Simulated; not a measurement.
# Sn2As2Te at 2 levels of theory: results, times and hardware

The system is a crystal of composition Sn2As2Te. A run at the r²SCAN level (5 atoms, 8×8×8 k mesh) took 45 s, on 1 thread of an Arm Neoverse V2. Every run below took under five minutes.

Cell: 5 atoms, space group I4/mmm, edges of 5.958 Å, angles of 126.5°, 126.5° and 79.1°, 26.46 Å³ per atom. Single points with forces and stress, computed with an electronic-structure code. Settings: an 8×8×8 k mesh; no spin polarisation. Each one ran with 1 thread of an Arm Neoverse V2.

| Method | Basis | Gap (eV) | Pressure (GPa) | Largest force (eV/Å) | Wall time | Notes |
| --- | --- | --- | --- | --- | --- | --- |
| PBE | PAW, 420 eV | none | 0.0 | 0.001 | 1.8 min | also bands on a path, DOS, Bader charges, populations and fields on a grid |
| r²SCAN | PAW, 500 eV | none | −1.3 | 0.046 | 45 s |  |

No ratio is drawn from the two times, since the runs differ in settings.

The r²SCAN run was launched with `dft run input.yaml --threads 1 --pin off --max-ram 2560MiB --backend cpu --events-out ev --progress --plain --runs-dir out`.

Each time is the wall time of a single run on a shared host, where other jobs can slow it. The program was a development build of December 2026, and later builds may differ in speed. Results belong to these settings; their convergence is not shown here.
